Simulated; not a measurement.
# C9H17N: results and run times by method

C9H17N (SMILES CC1CC2CCCCC2N1) has 27 atoms, and is taken here as neutral and with spin multiplicity 1. A geometry optimisation at the B3LYP-D3(BJ)/def2-TZVP level (412 basis functions) needed 3.6 min, on 2 threads of an Intel Xeon 6975P-C (Granite Rapids). Every run below took under five minutes.

Neighbour distances at the start: C–N 1.46 to 1.49 Å, C–C 1.52 to 1.57 Å, N–H 1.03 Å, C–H 1.11 to 1.12 Å. Geometry optimisation, computed with an electronic-structure code. Settings: def2-TZVP (412 functions). B3LYP-D3(BJ) took 3.6 min on 2 threads of an Intel Xeon 6975P-C (Granite Rapids). Result: energy −408.14975 hartree, dipole 1.36 D.

Neighbour distances at the start: C–N 1.47 Å, C–C 1.52 to 1.54 Å, N–H 1.02 Å, C–H 1.10 Å. Geometry optimisation, computed with an electronic-structure code. Settings: def2-SVP (225 functions). PBE-D3(BJ) took 1.8 min on 2 threads of an Arm Neoverse V1. Result: energy −407.13063 hartree, dipole 0.94 D.

The B3LYP-D3(BJ)/def2-TZVP run was launched with `dft run input.yaml --threads 2 --pin off --max-ram 6144MiB --backend cpu --events-out ev --progress --plain --runs-dir out`.

Times are wall-clock times, each measured once on a shared host, where other jobs can slow it. The program was a development build of December 2026, and later builds may differ in speed. Unless noted, its times include a search for a lower state from other starts. Results belong to these settings; their convergence is not shown here.
